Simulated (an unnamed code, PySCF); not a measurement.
# Timings for C4H5BF2: MP2 and more

C4H5BF2 (SMILES CC#CCB(F)F) has 12 atoms, and is taken here as neutral and with spin multiplicity 1. A run at the MP2/def2-TZVPP level (287 basis functions) finished in 11 s in the unnamed code, on 2 threads of an Intel Xeon at 2.7 GHz.

Neighbour distances: B–F 1.31 to 1.32 Å, C–C 1.21 to 1.45 Å, B–C 1.57 Å, C–H 1.10 to 1.11 Å. NMR calculations, computed with PySCF 2.14.0 (with in-house routines). Settings: density fitting. Hardware for each run: 1 thread of an Arm Neoverse V2.
- KT3 (pcSseg-2, 322 functions): mean C shielding 142.4 ppm, mean H shielding 29.28 ppm, HOMO–LUMO gap 5.27 eV
- PBE0 (pcSseg-1, 144 functions; also field gradients): mean C shielding 142.4 ppm, mean H shielding 29.40 ppm, HOMO–LUMO gap 7.53 eV

Another geometry was used too. Neighbour distances: B–F 1.32 Å, C–C 1.21 to 1.47 Å, B–C 1.58 Å, C–H 1.10 Å. Single points, computed with the unnamed code. Each run used 2 threads of an Intel Xeon at 2.7 GHz.
- MP2 (def2-TZVPP, 287 functions; 7 frozen orbitals): 11 s; energy −379.41193 hartree, correlation energy −1.22655 hartree
- CCSD(T) (def2-SVP, 123 functions; 7 frozen orbitals): 24 s; energy −378.78227 hartree, correlation energy −1.04468 hartree

No ratio is drawn from the two times, since the runs differ in settings.

Another geometry was used too. Neighbour distances: B–F 1.32 Å, C–C 1.20 to 1.46 Å, B–C 1.58 Å, C–H 1.09 Å. Single point, run with the unnamed code. Settings: def2-SVP (123 functions); no search from other starts. r²SCAN-D4 took 1.5 s on 2 threads of an Intel Xeon at 2.7 GHz. Result: energy −379.55515 hartree.

The MP2/def2-TZVPP run was launched with `dft run input.yaml --threads 2 --pin off --max-ram 4350MiB --events-out events.jsonl --progress --plain --runs-dir runs`.

Times are wall-clock times, each measured once on a host shared with other jobs, which makes it rough. The times of the unnamed code are those of a development build of December 2026. Unless noted, its times include a search for a lower state from other starts. The results hold for the settings shown, and need not be converged.
